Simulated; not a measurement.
# What PBE and HSE06 cost for Co3InSnS2

The system is a crystal of composition Co3InSnS2. A run at the HSE06 level (7 atoms, 4×4×4 k mesh) finished in 81 s, on 4 threads of an AMD EPYC 9R45 (Zen 5). Every run below took under five minutes.

Cell: 7 atoms, space group R-3m, edges of 5.434 Å, angles of 57.8°, 15.39 Å³ per atom. Single points with forces, stress and bands on a path, run with an electronic-structure code. Settings: no spin polarisation. Each run used 4 threads of an AMD EPYC 9R45 (Zen 5).

| Method | Basis | k mesh | Gap (eV) | Pressure (GPa) | Largest force (eV/Å) | Wall time |
| --- | --- | --- | --- | --- | --- | --- |
| PBE | PAW, 420 eV | 6×6×6 | 0.19 | 3.4 | 0.212 | 2.5 s |
| r²SCAN | PAW, 500 eV | 6×6×6 | 0.25 | 0.0 | 0.001 | 4.2 s |
| HF | PAW, 420 eV | 4×4×4 | 2.51 | 22.0 | 4.586 | 1.8 min |
| HSE06 | PAW, 420 eV | 4×4×4 | 0.72 | −1.1 | 0.200 | 81 s |
| PBE0 | PAW, 420 eV | 4×4×4 | 1.37 | −1.2 | 0.215 | 82 s |

At the same numerical settings on the same kind of machine, PBE0 took about 0.74 times as long as HF. A ratio under one can come from fewer iterations or a quieter host.

Starting cell: 7 atoms, space group R-3m, edges of 5.483 Å, angles of 57.8°, 15.82 Å³ per atom. Relaxations of cell and atoms, run with an electronic-structure code. Settings: no spin polarisation.

| Method | Basis | k mesh | Relaxed volume (Å³/atom) | Gap (eV) | Wall time | Hardware | Notes |
| --- | --- | --- | --- | --- | --- | --- | --- |
| PBE-D3(BJ) | PAW, 420 eV | 9×9×9 | 15.19 | 0.18 | 1.8 min | 2 threads, Intel Xeon at 2.7 GHz |  |
| r²SCAN | PAW, 500 eV | 6×6×6 | 15.39 | 0.25 | 40 s | 4 threads, Arm Neoverse V2 | also fields on a grid |

No cost ratio is given, since the runs differ in hardware and settings.

The HSE06 run was launched with `dft run input.yaml --threads 4 --pin off --max-ram 7372MiB --backend cpu --events-out ev --progress --plain --runs-dir out`.

Times are wall-clock times, each measured once on a shared host, where other jobs can slow it. The times of the program are those of a development build of December 2026. Gaps are read on the k mesh, which can miss the band edges. The results hold for the settings shown, and need not be converged.
